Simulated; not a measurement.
# The cost of calculations on InH3

InH3 has 4 atoms, and is taken here with a charge of −1 and with spin multiplicity 2. A run at the CCSD(T)/def2-TZVPP level (92 basis functions) needed 5.7 s, on 1 thread of an Arm Neoverse V2. Every run below took under ten seconds.

Neighbour distances: In–H 1.81 Å. Single points, computed with an electronic-structure code. Settings: def2-TZVPP (92 functions); unrestricted; core potential. Hardware for each run: 1 thread of an Arm Neoverse V2.

| Method | Energy (hartree) | Correlation energy (hartree) | Wall time | Notes |
| --- | --- | --- | --- | --- |
| BLYP | −191.85486 | – | 1.6 s |  |
| PBE | −191.90015 | – | 1.6 s |  |
| r²SCAN | −191.97848 | – | 3.3 s |  |
| HF | −190.91582 | – | 0.58 s |  |
| B3LYP | −191.98592 | – | 1.8 s |  |
| PBE0-D4 | −191.90536 | – | 1.6 s |  |
| ωB97M-V | −191.83938 | – | 6.3 s |  |
| B2PLYP | −191.68418 | – | 2.7 s | 4 frozen orbitals |
| MP2 | −191.22975 | −0.31392 | 0.98 s | 4 frozen orbitals |
| RPA@PBE | −191.39335 | −0.50365 | 2.4 s | 4 frozen orbitals |
| CCSD(T) | −191.25343 | −0.33760 | 5.7 s | 4 frozen orbitals |

No ratio to PBE is drawn for the higher levels, because of different settings or searches for a lower state. MP2 gives 93 % of the correlation energy of CCSD(T).

The CCSD(T) run was launched with `dft run run.yaml --threads 1 --pin off --max-ram 3480MiB --events-out events.jsonl --progress --plain --runs-dir runs`.

Each time is the wall time of a single run on a shared host, where other jobs can slow it. The program was a development build of December 2026, and later builds may differ in speed. Unless noted, its times include a search for a lower state from other starts. Results belong to these settings; their convergence is not shown here.
